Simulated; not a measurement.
The cost of calculations on Pb3S2

Pb3S2 has 5 atoms, and is taken here as neutral and with spin multiplicity 1. A run at the CCSD(T)/def2-SVP level (114 basis functions) took 20 s, on 4 threads of an Arm Neoverse V2, building on an earlier run.

Neighbour distances: Pb–Pb 3.35 to 3.38 Å, Pb–S 2.49 to 2.70 Å. Single points, computed with an electronic-structure code. Settings: no search from other starts; core potential; started from an earlier run. Each run used 4 threads of an Arm Neoverse V2.

Method        Basis                      Energy (hartree)  Correlation energy (hartree)  HOMO–LUMO gap (eV)  Dipole (D)  Wall time  Notes
PBE-D4        def2-TZVP (224 functions)  −1374.99790       –                             0.86                4.77        3.6 s      also forces
r²SCAN-D4     def2-TZVP (224 functions)  −1375.43796       –                             1.05                –           8.0 s
HF            def2-TZVP (224 functions)  −1370.73303       –                             5.80                –           4.2 s
CAM-B3LYP-D4  def2-TZVP (224 functions)  −1375.12522       –                             3.84                –           7.0 s
PBE0-D4       def2-TZVP (224 functions)  −1374.94680       –                             2.11                –           6.5 s
ωB97X-V       def2-TZVP (224 functions)  −1374.97514       –                             5.46                –           12 s
MP2           def2-TZVP (224 functions)  −1372.28570       −1.55265                      –                   –           7.5 s      22 frozen orbitals
CCSD(T)       def2-SVP (114 functions)   −1371.04998       −0.60747                      –                   –           20 s       22 frozen orbitals

No ratio to PBE-D4/def2-TZVP is drawn for the higher levels, since the runs differ in settings.

The CCSD(T)/def2-SVP run was launched with:
    dft run in.yaml --threads 4 --pin off --events-out ev --progress --plain --max-ram 4787MiB

Each time is the wall time of a single run on a shared host, where other jobs can slow it. The times of the program are those of a development build of December 2026. Results belong to these settings; their convergence is not shown here.
